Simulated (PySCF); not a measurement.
# How long does B3LYP take for GdB3H14O?

GdB3H14O has 19 atoms, and is taken here with a charge of −1 and with spin multiplicity 1. A run at the B3LYP level (157 basis functions) took 8.6 s in PySCF, on 4 threads of an Arm Neoverse V2, building on an earlier run.

Neighbour distances include: Gd–O 2.63 Å, Gd–B 2.69 to 2.75 Å, Gd–H 2.52 to 2.80 Å, O–H 0.97 Å. Single points with forces, run with PySCF 2.14.0. Settings: Gd lcecp-0-SVP with ECP54, B def2-SVP, H def2-SVP, O def2-SVP (157 functions); density fitting; 8 f electrons in the core, outside the multiplicity; started from an earlier run. Each run used 4 threads of an Arm Neoverse V2.
- TPSS: 16 s; energy −188.17788 hartree, HOMO–LUMO gap 5.99 eV
- B3LYP: 8.6 s; energy −188.14763 hartree, HOMO–LUMO gap 7.06 eV

No ratio is drawn from the two times, because of a start from an earlier run.

The B3LYP run was launched with `OMP_NUM_THREADS=4 python run.py`.

Times are wall-clock times, each measured once on a shared host, where other jobs can slow it. Results belong to these settings; their convergence is not shown here.
